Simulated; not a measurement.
# Al5As5 at 3 levels of theory: results, times and hardware

Al5As5 has 10 atoms, and is taken here as neutral and with spin multiplicity 1. A run at the PBE0-D4/def2-TZVP level (425 basis functions) took 79 s, on 4 threads of an Arm Neoverse V1, building on an earlier run. Every run below took under five minutes.

Neighbour distances: As–As 2.53 to 2.90 Å, Al–As 2.57 to 2.85 Å, Al–Al 2.56 to 2.65 Å. Single points, computed with an electronic-structure code. Settings: def2-TZVP (425 functions); no search from other starts; started from an earlier run. Hardware for each run: 4 threads of an Arm Neoverse V1.

| Method | Energy (hartree) | HOMO–LUMO gap (eV) | Dipole (D) | Wall time | Notes |
| --- | --- | --- | --- | --- | --- |
| PBE-D4 | −12389.54300 | 2.06 | 1.21 | 27 s | also forces |
| r²SCAN-D4 | −12391.64407 | 2.20 | – | 51 s |  |
| PBE0-D4 | −12389.93208 | 3.22 | – | 79 s |  |

No ratio to PBE-D4 is drawn for r²SCAN-D4 or PBE0-D4, since the runs differ in settings.

The PBE0-D4 run was launched with `dft run in.yaml --threads 4 --pin off --events-out ev --progress --plain --max-ram 6963MiB`.

Times are wall-clock times, each measured once on a shared host, where other jobs can slow it. The program was a development build of December 2026, and later builds may differ in speed. Results belong to these settings; their convergence is not shown here.
